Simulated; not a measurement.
# The cost of calculations on Sn3S3

Sn3S3 has 6 atoms, and is taken here with a charge of −1 and with spin multiplicity 2. A run at the PBE0-D4/def2-TZVPD level (306 basis functions) finished in 30 s, on 4 threads of an Arm Neoverse V1.

Neighbour distances: Sn–Sn 3.23 Å, Sn–S 2.48 to 2.76 Å. Single points, run with an electronic-structure code. Settings: def2-TZVPD (306 functions); unrestricted; no search from other starts; core potential. Hardware for each run: 4 threads of an Arm Neoverse V1.

| Method | Energy (hartree) | Wall time | Notes |
| --- | --- | --- | --- |
| PBE-D4 | −1837.36581 | 13 s | started from an earlier run |
| r²SCAN-D4 | −1838.02010 | 30 s | started from an earlier run |
| PBE0-D4 | −1837.46902 | 30 s |  |

No ratio to PBE-D4 is drawn for r²SCAN-D4 or PBE0-D4, because of different settings or a start from an earlier run. The highest filled level lies above zero in at least one run, where the extra charge is then held only by the finite basis.

The PBE0-D4 run was launched with `dft run in.yaml --threads 4 --pin off --events-out ev --progress --plain --max-ram 4787MiB`.

Each time is the wall time of a single run on a shared host, where other jobs can slow it. The times of the program are those of a development build of December 2026. Results belong to these settings; their convergence is not shown here.
